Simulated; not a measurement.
How long does HSE06 take for P?

The system is a crystal of composition P. A run at the HSE06 level (6 atoms, 6×6×6 k mesh) finished in 14 min, on 1 thread of an Intel Xeon 6975P-C (Granite Rapids).

Cell: 6 atoms, space group R-3, edges of 5.609 Å, angles of 112.4°, 19.84 Å³ per atom. Single points with forces, stress, bands on a path, DOS and populations, run with an electronic-structure code. Settings: plane waves to 420 eV with PAW; no spin polarisation. Hardware for each run: 1 thread of an Intel Xeon 6975P-C (Granite Rapids).

Method  k mesh    Gap (eV)  Pressure (GPa)  Largest force (eV/Å)  Wall time  Notes
PBE     12×12×12  0.57      0.0             0.003                 2.3 min    also Bader charges
HSE06   6×6×6     1.17      −2.3            0.334                 14 min     also fields on a grid

No ratio is drawn from the two times, since the runs differ in settings.

The HSE06 run was launched with:
    dft run input.yaml --threads 1 --pin off --max-ram 2560MiB --backend cpu --events-out ev --progress --plain --runs-dir out

Times are wall-clock times, each measured once on a shared host, where other jobs can slow it. The program was a development build of December 2026, and later builds may differ in speed. Gaps are read on the k mesh, which can miss the band edges. The results hold for the settings shown, and need not be converged.
